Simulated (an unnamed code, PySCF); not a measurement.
# The cost of calculations on C6H5NOS

C6H5NOS (SMILES Nc1cc2sccc2o1) has 14 atoms, and is taken here as neutral and with spin multiplicity 1. A run at the CCSD(T)/def2-SVP level (155 basis functions) finished in 41 s in the unnamed code, on 4 threads of an Arm Neoverse V2.

Neighbour distances include: C–S 1.72 to 1.74 Å, C–O 1.36 Å, C–N 1.38 Å, C–C 1.36 to 1.42 Å. NMR calculations with fields on a grid, computed with PySCF 2.14.0 (with in-house routines). Settings: pcSseg-1 (185 functions); density fitting. Each run used 1 thread of an AMD EPYC 7B13 (Zen 3).

| Method | Mean C shielding (ppm) | Mean H shielding (ppm) | HOMO–LUMO gap (eV) | Notes |
| --- | --- | --- | --- | --- |
| BP86 | 55.1 | 26.56 | 3.46 |  |
| PBE0 | 57.0 | 26.43 | 5.21 | also field gradients |

Another geometry was used too. Neighbour distances include: C–S 1.72 to 1.74 Å, C–O 1.35 to 1.36 Å, C–N 1.37 Å, C–C 1.37 to 1.43 Å. Single points, computed with the unnamed code. Each run used 4 threads of an Arm Neoverse V2.

| Method | Basis | Energy (hartree) | Correlation energy (hartree) | Wall time | Notes |
| --- | --- | --- | --- | --- | --- |
| MP2 | def2-TZVPP (360 functions) | −758.61693 | −1.55129 | 11 s | 13 frozen orbitals |
| CCSD(T) | def2-SVP (155 functions) | −757.86367 | −1.34719 | 41 s | 13 frozen orbitals |

No ratio is drawn from the two times, since the runs differ in settings.

Neighbour distances include: C–S 1.72 to 1.74 Å, C–O 1.36 Å, C–N 1.38 Å, C–C 1.36 to 1.42 Å. Single point, computed with the unnamed code. Settings: def2-SVP (155 functions); no search from other starts. r²SCAN-D4 took 2.1 s on 4 threads of an Arm Neoverse V2. Result: energy −759.17487 hartree.

The CCSD(T)/def2-SVP run was launched with `dft run input.yaml --threads 4 --pin off --max-ram 7830MiB --events-out events.jsonl --progress --plain --runs-dir runs`.

Each time is the wall time of a single run on a shared host, where other jobs can slow it. The unnamed code was a development build of December 2026, and later builds may differ in speed. Unless noted, its times include a search for a lower state from other starts. Results belong to these settings; their convergence is not shown here.
